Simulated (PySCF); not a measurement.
# C13H12: results and run times by method

C13H12 (SMILES C=C(C)c1ccc2ccccc2c1) has 25 atoms, and is taken here as neutral and with spin multiplicity 1. An NMR calculation at the PBE0/pcSseg-1 level (281 basis functions) finished in 46 s in PySCF, on 2 threads of an AMD EPYC 9R45 (Zen 5). Every run below took under a minute.

Neighbour distances: C–C 1.34 to 1.50 Å, C–H 1.09 to 1.10 Å. NMR calculations, computed with PySCF 2.14.0 (with in-house routines). Settings: pcSseg-1 (281 functions); density fitting. Hardware for each run: 2 threads of an AMD EPYC 9R45 (Zen 5).

| Method | Mean C shielding (ppm) | Mean H shielding (ppm) | HOMO–LUMO gap (eV) | Wall time | Notes |
| --- | --- | --- | --- | --- | --- |
| PBE | 55.8 | 25.23 | 3.18 | 51 s |  |
| PBE0 | 58.3 | 25.20 | 4.83 | 46 s | also field gradients and a triplet excitation |

No cost ratio is given, since the runs differ in settings.

Times are wall-clock times, each measured once on a shared host, where other jobs can slow it. The results hold for the settings shown, and need not be converged.
